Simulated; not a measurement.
CH9NO2Si2: results and run times by method

CH9NO2Si2 (SMILES CO[SiH](O)N[SiH3]) has 15 atoms, and is taken here as neutral and with spin multiplicity 1. A run at the CCSD(T)/def2-SVP level (137 basis functions) needed 26 s, on 2 threads of an Intel Xeon Platinum 8259CL (Cascade Lake). Every run below took under a minute.

Neighbour distances include: Si–O 1.66 Å, Si–N 1.73 to 1.75 Å, C–O 1.41 Å, Si–H 1.49 Å. Single points, computed with an electronic-structure code. Hardware for each run: 2 threads of an Intel Xeon Platinum 8259CL (Cascade Lake).

Method   Basis                       Energy (hartree)  Correlation energy (hartree)  HOMO–LUMO gap (eV)  Dipole (D)  Wall time  Notes
PBE0     def2-SVPD (206 functions)   −826.96558        –                             7.91                1.70        9.6 s      also forces
MP2      def2-TZVPP (334 functions)  −826.54561        −1.10965                      –                   –           15 s       14 frozen orbitals
CCSD(T)  def2-SVP (137 functions)    −825.87647        −0.96157                      –                   –           26 s       14 frozen orbitals

No ratio to PBE0/def2-SVPD is drawn for MP2/def2-TZVPP or CCSD(T)/def2-SVP, since the runs differ in settings.

Another geometry was used too. Neighbour distances include: Si–O 1.62 Å, Si–N 1.73 Å, C–O 1.40 Å, Si–H 1.46 to 1.47 Å. Single point, computed with an electronic-structure code. Settings: def2-SVP (137 functions); no search from other starts. r²SCAN-D4 took 2.6 s on 2 threads of an Intel Xeon Platinum 8259CL (Cascade Lake). Result: energy −827.27003 hartree, HOMO–LUMO gap 6.86 eV.

The CCSD(T)/def2-SVP run was launched with:
    dft run input.yaml --threads 2 --pin off --max-ram 5220MiB --events-out events.jsonl --progress --plain --runs-dir runs

Each time is the wall time of a single run on a host shared with other jobs, which makes it rough. The program was a development build of December 2026, and later builds may differ in speed. Unless noted, its times include a search for a lower state from other starts. The results hold for the settings shown, and need not be converged.
